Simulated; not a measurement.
# The cost of calculations on C4H4Ca

C4H4Ca has 9 atoms, and is taken here as neutral and with spin multiplicity 1. A run at the r²SCAN-D4/def2-SVP level (100 basis functions) needed 3.9 s, on 2 threads of an Intel Xeon at 2.5 GHz (Skylake/Cascade Lake).

Neighbour distances: Ca–C 2.26 to 2.75 Å, C–C 1.39 to 1.86 Å, Ca–H 1.71 Å, C–H 1.08 to 1.11 Å. Single points, computed with an electronic-structure code. Each run used 2 threads of an Intel Xeon at 2.5 GHz (Skylake/Cascade Lake).
- r²SCAN-D4 (def2-SVP, 100 functions; no search from other starts): 3.9 s; energy −831.87863 hartree, HOMO–LUMO gap 2.98 eV
- HF (STO-3G, 37 functions): 0.65 s; energy −821.57876 hartree

No ratio is drawn from the two times, since the runs differ in settings.

The r²SCAN-D4/def2-SVP run was launched with `dft run input.yaml --threads 2 --pin off --max-ram 4350MiB --events-out events.jsonl --progress --plain --runs-dir runs`.

Times are wall-clock times, each measured once on a host shared with other jobs, which makes it rough. The program was a development build of December 2026, and later builds may differ in speed. Unless noted, its times include a search for a lower state from other starts. Results belong to these settings; their convergence is not shown here.
